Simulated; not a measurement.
# The cost of calculations on SiN2H2

SiN2H2 (SMILES N=[Si]=N) has 5 atoms, and is taken here as neutral and with spin multiplicity 1. A geometry optimisation at the CCSD(T)/cc-pV(T+d)Z level (127 basis functions) took 2.8 min, on 8 threads of an AMD EPYC 7R43 (Zen 3). Every run below took under five minutes.

Neighbour distances at the start: Si–N 1.56 to 1.57 Å, N–H 0.95 to 0.97 Å. Geometry optimisations, run with an electronic-structure code. Settings: cc-pV(T+d)Z (127 functions).

| Method | Energy (hartree) | Correlation energy (hartree) | Dipole (D) | Wall time | Hardware | Notes |
| --- | --- | --- | --- | --- | --- | --- |
| PBE | −399.92799 | – | 2.11 | 9.4 s | 4 threads, AMD EPYC 7R43 (Zen 3) |  |
| r²SCAN | −400.11427 | – | 2.16 | 6.2 s | 4 threads, AMD EPYC 9R45 (Zen 5) |  |
| HF | −398.98442 | – | 0.01 | 9.5 s | 4 threads, AMD EPYC 7R43 (Zen 3) |  |
| B3LYP | −400.21849 | – | 2.08 | 4.9 s | 4 threads, AMD EPYC 9R45 (Zen 5) |  |
| PBE0 | −399.94435 | – | 2.02 | 4.3 s | 4 threads, AMD EPYC 9R45 (Zen 5) |  |
| B2PLYP | −400.00113 | – | – | 70 s | 4 threads, AMD EPYC (Zen 3) | 7 frozen orbitals |
| MP2 | −399.50877 | −0.53368 | – | 16 s | 4 threads, Intel Xeon Platinum 8488C (Sapphire Rapids) | 7 frozen orbitals |
| CCSD(T) | −399.54230 | −0.56700 | – | 2.8 min | 8 threads, AMD EPYC 7R43 (Zen 3) | 7 frozen orbitals |

No ratio to PBE is drawn for the higher levels, since the runs differ in hardware.

The CCSD(T) run was launched with `dft run input.yaml --threads 8 --pin off --max-ram 20480MiB --backend cpu --events-out ev --progress --plain --runs-dir out`.

Times are wall-clock times, each measured once on a host shared with other jobs, which makes it rough. The program was a development build of December 2026, and later builds may differ in speed. Unless noted, its times include a search for a lower state from other starts. The results hold for the settings shown, and need not be converged.
